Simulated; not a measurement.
# How long does CCSD(T) take for KSiH3Cl?

KSiH3Cl has 6 atoms, and is taken here with a charge of +1 and with spin multiplicity 1. A run at the CCSD(T)/def2-TZVPPD level (186 basis functions) finished in 37 s, on 2 threads of an Arm Neoverse V2.

Neighbour distances: K–Cl 3.09 Å, Si–Cl 2.11 Å, Si–H 1.47 to 1.48 Å. Single points, run with an electronic-structure code. Each one ran with 2 threads of an Arm Neoverse V2.

| Method | Basis | Energy (hartree) | Correlation energy (hartree) | HOMO–LUMO gap (eV) | Wall time | Notes |
| --- | --- | --- | --- | --- | --- | --- |
| BLYP-D4 | def2-TZVPPD (186 functions) | −1351.31367 | – | – | 3.2 s |  |
| PBE-D4 | def2-TZVPPD (186 functions) | −1350.75707 | – | – | 2.7 s |  |
| B97M-V | def2-TZVPPD (186 functions) | −1350.97529 | – | – | 12 s |  |
| r²SCAN-D4 | def2-TZVPPD (186 functions) | −1351.22855 | – | – | 6.0 s |  |
| HF | STO-3G (34 functions) | −1335.01975 | – | – | 0.15 s |  |
| HSE06-D4 | def2-TZVPPD (186 functions) | −1350.85398 | – | – | 3.3 s |  |
| PBE0-D4 | def2-TZVPPD (186 functions) | −1350.87710 | – | 7.81 | 3.6 s |  |
| ωB97M-V | def2-TZVPPD (186 functions) | −1351.24402 | – | – | 13 s |  |
| B2PLYP | def2-TZVPPD (186 functions) | −1350.92173 | – | – | 6.0 s | 15 frozen orbitals |
| MP2 | def2-QZVPPD (324 functions) | −1349.85303 | −0.55091 | – | 12 s | 15 frozen orbitals |
| CCSD(T) | def2-TZVPPD (186 functions) | −1349.80798 | −0.53886 | – | 37 s | 15 frozen orbitals |

With matching settings and hardware, ωB97M-V/def2-TZVPPD took about 4.6 times as long as PBE-D4/def2-TZVPPD, B2PLYP/def2-TZVPPD about 2.2 times and CCSD(T)/def2-TZVPPD about 14 times. No ratio to PBE-D4/def2-TZVPPD is drawn for MP2/def2-QZVPPD, since the runs differ in settings.

The CCSD(T)/def2-TZVPPD run was launched with `dft run in.yaml --threads 2 --pin off --events-out ev --progress --plain --max-ram 5222MiB`.

Times are wall-clock times, each measured once on a shared host, where other jobs can slow it. The program was a development build of December 2026, and later builds may differ in speed. Unless noted, its times include a search for a lower state from other starts. Results belong to these settings; their convergence is not shown here.
